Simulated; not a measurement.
# The cost of calculations on CH3F3

CH3F3 (SMILES FC(F)F.[H][H]) has 7 atoms, and is taken here as neutral and with spin multiplicity 1. A run at the CCSD(T)/def2-TZVPPD level (208 basis functions) needed 65 s, on 4 threads of an Arm Neoverse V1.

Neighbour distances: C–F 1.33 Å, C–H 1.09 Å, H–H 0.75 Å. No bond of normal length joins H2 and CHF3, which come within 2.97 Å. Single points, run with an electronic-structure code. Each one ran with 4 threads of an Arm Neoverse V1.

| Method | Basis | Energy (hartree) | Correlation energy (hartree) | HOMO–LUMO gap (eV) | Wall time | Notes |
| --- | --- | --- | --- | --- | --- | --- |
| PBE-D4 | def2-TZVPPD (208 functions) | −339.23729 | – | – | 1.1 s |  |
| revPBE-D4 | def2-TZVPPD (208 functions) | −339.46758 | – | – | 1.1 s |  |
| B97M-V | def2-TZVPPD (208 functions) | −339.45894 | – | – | 4.8 s |  |
| r²SCAN-D4 | def2-TZVPPD (208 functions) | −339.42481 | – | – | 2.2 s |  |
| HF | STO-3G (23 functions) | −333.20995 | – | – | 0.10 s |  |
| B3LYP-D4 | def2-TZVPPD (208 functions) | −339.57928 | – | – | 1.7 s |  |
| HSE06-D4 | def2-TZVPPD (208 functions) | −339.22426 | – | – | 1.6 s |  |
| PBE0-D4 | def2-TZVPPD (208 functions) | −339.23859 | – | 11.88 | 1.6 s |  |
| B2PLYP | def2-TZVPPD (208 functions) | −339.37806 | – | – | 2.8 s | 4 frozen orbitals |
| MP2 | def2-QZVPPD (360 functions) | −339.09926 | −1.02530 | – | 8.0 s | 4 frozen orbitals |
| CCSD(T) | def2-TZVPPD (208 functions) | −339.04775 | −0.98798 | – | 65 s | 4 frozen orbitals |

With matching settings and hardware, PBE0-D4/def2-TZVPPD took about 1.4 times as long as PBE-D4/def2-TZVPPD, B2PLYP/def2-TZVPPD about 2.5 times and CCSD(T)/def2-TZVPPD about 59 times. No ratio to PBE-D4/def2-TZVPPD is drawn for MP2/def2-QZVPPD, since the runs differ in settings.

The CCSD(T)/def2-TZVPPD run was launched with `dft run in.yaml --threads 4 --pin off --events-out ev --progress --plain --max-ram 9574MiB`.

Each time is the wall time of a single run on a shared host, where other jobs can slow it. The times of the program are those of a development build of December 2026. Unless noted, its times include a search for a lower state from other starts. Results belong to these settings; their convergence is not shown here.
